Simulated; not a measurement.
# Ga2TeS5 at 2 levels of theory: results, times and hardware

The system is a crystal of composition Ga2TeS5. A run at the r²SCAN level (16 atoms, 4×4×6 k mesh) took 83 s, on 1 thread of an Intel Xeon Platinum 8488C (Sapphire Rapids). Every run below took under five minutes.

Starting cell: 16 atoms, space group P4/n, edges of 7.750, 7.750 and 6.000 Å, angles of 90°, 22.52 Å³ per atom. Relaxation of cell and atoms, computed with an electronic-structure code. Settings: plane waves to 420 eV with PAW; a 2×2×2 k mesh; no spin polarisation. PBE took 67 s on 1 thread of an Intel Xeon Platinum 8488C (Sapphire Rapids). Result: relaxed volume 26.54 Å³/atom, gap 1.55 eV.

Another cell: 16 atoms, space group P4/n, edges of 8.258, 8.258 and 6.227 Å, angles of 90°, 26.54 Å³ per atom. Single point with forces and stress, run with an electronic-structure code. Settings: plane waves to 500 eV with PAW; a 4×4×6 k mesh; no spin polarisation. r²SCAN took 83 s on 1 thread of an Intel Xeon Platinum 8488C (Sapphire Rapids). Result: gap 1.73 eV, pressure −1.9 GPa, largest force 0.415 eV/Å.

The r²SCAN run was launched with `dft run input.yaml --threads 1 --pin off --max-ram 2560MiB --backend cpu --events-out ev --progress --plain --runs-dir out`.

Each time is the wall time of a single run on a shared host, where other jobs can slow it. The times of the program are those of a development build of December 2026. Gaps are read on the k mesh, which can miss the band edges. Results belong to these settings; their convergence is not shown here.
